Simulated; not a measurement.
# ZrTi2Ga4 at 2 levels of theory: results, times and hardware

The system is a crystal of composition ZrTi2Ga4. A relaxation of cell and atoms at the r²SCAN level (7 atoms, 10×10×10 k mesh) took 10 min, on 1 thread of an Arm Neoverse N1.

Starting cell: 7 atoms, space group I4/mmm, edges of 5.356 Å, angles of 105°, 105° and 118.9°, 16.55 Å³ per atom. Relaxations of cell and atoms, computed with an electronic-structure code. Settings: a 10×10×10 k mesh; no spin polarisation.
- PBE (plane waves to 420 eV with PAW): 2.9 min on 1 thread of an Arm Neoverse V1; relaxed volume 16.88 Å³/atom, no gap
- r²SCAN (plane waves to 500 eV with PAW; also fields on a grid): 10 min on 1 thread of an Arm Neoverse N1; relaxed volume 16.54 Å³/atom, no gap

No ratio is drawn from the two times, since the runs differ in hardware and settings.

The r²SCAN run was launched with `dft run input.yaml --threads 1 --pin off --max-ram 2560MiB --backend cpu --events-out ev --progress --plain --runs-dir out`.

Each time is the wall time of a single run on a shared host, where other jobs can slow it. The program was a development build of December 2026, and later builds may differ in speed. Results belong to these settings; their convergence is not shown here.
